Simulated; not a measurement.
# What PBE and CAM-B3LYP cost for SnNH7O

SnNH7O has 10 atoms, and is taken here as neutral and with spin multiplicity 1. A geometry optimisation at the CAM-B3LYP-D4/def2-SVP level (89 basis functions) finished in 24 s, on 2 threads of an Arm Neoverse V2.

Neighbour distances at the start: Sn–O 1.99 Å, Sn–H 1.70 to 1.73 Å, O–H 0.96 Å, N–H 1.02 to 1.04 Å. No bond of normal length joins SnH4O and NH3, which come within 1.87 Å. Geometry optimisation, computed with an electronic-structure code. Settings: def2-SVP (89 functions); core potential. CAM-B3LYP-D4 took 24 s on 2 threads of an Arm Neoverse V2. Result: energy −348.28540 hartree, dipole 3.34 D.

Neighbour distances at the start: Sn–O 1.99 Å, Sn–H 1.72 to 1.74 Å, O–H 0.98 Å, N–H 1.03 to 1.04 Å. No bond of normal length joins SnH4O and NH3, which come within 2.21 Å. Geometry optimisation, run with an electronic-structure code. Settings: def2-SVP (89 functions); core potential. PBE-D4 took 14 s on 2 threads of an Arm Neoverse V1. Result: energy −348.19263 hartree, dipole 2.96 D.

The CAM-B3LYP-D4 run was launched with `dft run input.yaml --threads 2 --pin off --max-ram 3072MiB --backend cpu --events-out ev --progress --plain --runs-dir out`.

Each time is the wall time of a single run on a host shared with other jobs, which makes it rough. The program was a development build of December 2026, and later builds may differ in speed. Unless noted, its times include a search for a lower state from other starts. The results hold for the settings shown, and need not be converged.
